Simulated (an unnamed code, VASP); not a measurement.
# Timings for CsLi2Br3: PBEsol and r²SCAN

The system is a crystal of composition CsLi2Br3. A relaxation of cell and atoms at the r²SCAN+rVV10 level (6 atoms, 6×6×2 k mesh) took 2.3 h in VASP, with 1 MPI rank on an Intel Xeon.

Starting cell: 6 atoms, space group P3m1, edges of 4.383, 4.383 and 12.060 Å, angles of 90°, 90° and 120°, 33.44 Å³ per atom. Relaxation of cell and atoms, computed with VASP 6.6.1. Settings: plane waves to 830 eV with PAW (Br, Cs_sv, Li_sv); a 6×6×2 k mesh; no spin polarisation. r²SCAN+rVV10 took 2.3 h with 1 MPI rank on an Intel Xeon. Result: relaxed volume 33.03 Å³/atom, gap 3.59 eV.

The time of r²SCAN+rVV10 includes a first relaxation with PBE, which took 15 min.

Starting cell: 6 atoms, space group P3m1, edges of 4.357, 4.357 and 10.589 Å, angles of 90°, 90° and 120°, 29.01 Å³ per atom. Relaxation of cell and atoms, computed with the unnamed code. Further output: fields on a grid. Settings: plane waves to 420 eV with PAW; a 6×6×2 k mesh; no spin polarisation; PBEsol. Result: relaxed volume 33.44 Å³/atom, gap 3.44 eV.

Each step of the r²SCAN+rVV10 run was launched with `mpirun -np 1 vasp_std > vasp.out`.

Each time is the wall time of a single run on a shared host, where other jobs can slow it. The unnamed code was a development build of December 2026. Gaps are read on the k mesh, which can miss the band edges. The results hold for the settings shown, and need not be converged.
